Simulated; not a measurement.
# C5H8OS at 3 levels of theory: results, times and hardware

C5H8OS (SMILES O=CC1CCCS1) has 15 atoms, and is taken here as neutral and with spin multiplicity 1. A run at the CCSD(T)/def2-SVP level (142 basis functions) finished in 21 s, on 4 threads of an Arm Neoverse V2. Every run below took under a minute.

Neighbour distances: C–S 1.85 to 1.87 Å, C–O 1.21 Å, C–C 1.52 to 1.53 Å, C–H 1.10 to 1.12 Å. Single points, computed with an electronic-structure code. Each run used 4 threads of an Arm Neoverse V2.
- MP2 (def2-TZVPP, 340 functions; 11 frozen orbitals): 7.2 s; energy −667.73538 hartree, correlation energy −1.23887 hartree
- CCSD(T) (def2-SVP, 142 functions; 11 frozen orbitals): 21 s; energy −667.15299 hartree, correlation energy −1.09899 hartree

No cost ratio is given, since the runs differ in settings.

Another geometry was used too. Neighbour distances: C–S 1.83 to 1.85 Å, C–O 1.20 Å, C–C 1.50 to 1.53 Å, C–H 1.09 to 1.11 Å. Single point, run with an electronic-structure code. Settings: def2-SVP (142 functions); no search from other starts. r²SCAN-D4 took 1.6 s on 4 threads of an Arm Neoverse V2. Result: energy −668.25061 hartree.

The CCSD(T)/def2-SVP run was launched with `dft run input.yaml --threads 4 --pin off --max-ram 7830MiB --events-out events.jsonl --progress --plain --runs-dir runs`.

Times are wall-clock times, each measured once on a shared host, where other jobs can slow it. The program was a development build of December 2026, and later builds may differ in speed. Unless noted, its times include a search for a lower state from other starts. The results hold for the settings shown, and need not be converged.
